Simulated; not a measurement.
# What PBE and CCSD(T) cost for Y3

Y3 has 3 atoms, and is taken here with a charge of +1 and with spin multiplicity 1. A run at the CCSD(T)/def2-TZVPP level (168 basis functions) took 2.4 min, on 4 threads of an Arm Neoverse V1, building on an earlier run. Every run below took under five minutes.

Neighbour distances: Y–Y 3.24 Å. Single points, run with an electronic-structure code. Settings: no search from other starts; core potential; started from an earlier run. Hardware for each run: 4 threads of an Arm Neoverse V1.

| Method | Basis | Energy (hartree) | Correlation energy (hartree) | HOMO–LUMO gap (eV) | Wall time | Notes |
| --- | --- | --- | --- | --- | --- | --- |
| PBE-D4 | def2-TZVP (120 functions) | −114.63091 | – | 0.10 | 2.1 s | also forces |
| r²SCAN-D4 | def2-TZVP (120 functions) | −114.63064 | – | 0.42 | 4.3 s |  |
| HF | def2-TZVP (120 functions) | −113.30823 | – | 5.69 | 1.2 s |  |
| CAM-B3LYP-D4 | def2-TZVP (120 functions) | −114.46140 | – | 3.60 | 5.5 s |  |
| r²SCAN0-D4 | def2-TZVP (120 functions) | −114.54282 | – | 1.72 | 10 s |  |
| ωB97M-V | def2-TZVP (120 functions) | −114.34892 | – | 5.01 | 30 s |  |
| MP2 | def2-TZVP (120 functions) | −114.01845 | −0.71021 | – | 2.3 s | no frozen orbitals |
| RPA@PBE | def2-TZVP (120 functions) | −114.33891 | −1.08143 | – | 4.6 s | no frozen orbitals |
| CCSD(T) | def2-TZVPP (168 functions) | −114.11998 | −0.81097 | – | 2.4 min | no frozen orbitals |

No ratio to PBE-D4/def2-TZVP is drawn for the higher levels, since the runs differ in settings.

The CCSD(T)/def2-TZVPP run was launched with `dft run in.yaml --threads 4 --pin off --events-out ev --progress --plain --max-ram 3916MiB`.

Each time is the wall time of a single run on a host shared with other jobs, which makes it rough. The program was a development build of December 2026, and later builds may differ in speed. Results belong to these settings; their convergence is not shown here.
